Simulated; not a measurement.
# How long does RPA@PBE take for K6?

K6 has 6 atoms, and is taken here with a charge of −1 and with spin multiplicity 2. A run at the RPA@PBE/def2-TZVPD level (216 basis functions) took 16 s, on 4 threads of an AMD EPYC 7B13 (Zen 3), building on an earlier run.

Neighbour distances: K–K 4.40 to 4.70 Å. Single points, run with an electronic-structure code. Settings: def2-TZVPD (216 functions); unrestricted; no search from other starts; started from an earlier run. Each one ran with 4 threads of an AMD EPYC 7B13 (Zen 3).
- PBE (also forces): 13 s; energy −3598.28096 hartree
- r²SCAN: 73 s; energy −3599.34579 hartree
- HSE06: 22 s; energy −3598.51320 hartree
- PBE0: 24 s; energy −3598.55953 hartree
- MP2 (30 frozen orbitals): 53 s; energy −3595.95689 hartree, correlation energy −1.00481 hartree
- RPA@PBE (30 frozen orbitals): 16 s; energy −3596.55390 hartree, correlation energy −1.64911 hartree

No ratio to PBE is drawn for the higher levels, since the runs differ in settings. The highest filled level lies above zero in at least one run, where the extra charge is then held only by the finite basis. ⟨S²⟩ of the unrestricted determinant reaches 2.55, against 0.75 for a pure spin state.

The RPA@PBE run was launched with `dft run in.yaml --threads 4 --pin off --events-out ev --progress --plain --max-ram 4787MiB`.

Times are wall-clock times, each measured once on a host shared with other jobs, which makes it rough. The times of the program are those of a development build of December 2026. The results hold for the settings shown, and need not be converged.
